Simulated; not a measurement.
C2H2GeSi: results and run times by method

C2H2GeSi (SMILES C1=[CH][Ge]#[Si]1) has 6 atoms, and is taken here as neutral and with spin multiplicity 1. A run at the CCSD(T)/def2-TZVP level (159 basis functions) finished in 56 s, on 2 threads of an Intel Xeon at 2.5 GHz (Skylake/Cascade Lake). Every run below took under a minute.

Neighbour distances include: Ge–Si 2.46 Å, Ge–C 1.92 Å, Si–C 1.87 Å, C–C 1.37 Å. Single points, computed with an electronic-structure code. Each one ran with 2 threads of an Intel Xeon at 2.5 GHz (Skylake/Cascade Lake).

Method     Basis                    Energy (hartree)  Wall time  Notes
r²SCAN-D4  def2-SVP (88 functions)  −2443.32720       2.6 s      no search from other starts
HF         STO-3G (39 functions)    −2413.19094       0.64 s

No cost ratio is given, since the runs differ in settings.

Another geometry was used too. Neighbour distances include: Ge–Si 2.48 Å, Ge–C 1.94 Å, Si–C 1.84 Å, C–C 1.39 Å. Single point, run with an electronic-structure code. Settings: def2-TZVP (159 functions). CCSD(T) (16 frozen orbitals) took 56 s on 2 threads of an Intel Xeon at 2.5 GHz (Skylake/Cascade Lake). Result: energy −2441.83408 hartree, correlation energy −0.69837 hartree.

The CCSD(T)/def2-TZVP run was launched with:
    dft run input.yaml --threads 2 --pin off --max-ram 4350MiB --events-out events.jsonl --progress --plain --runs-dir runs

Each time is the wall time of a single run on a shared host, where other jobs can slow it. The program was a development build of December 2026, and later builds may differ in speed. Unless noted, its times include a search for a lower state from other starts. The results hold for the settings shown, and need not be converged.
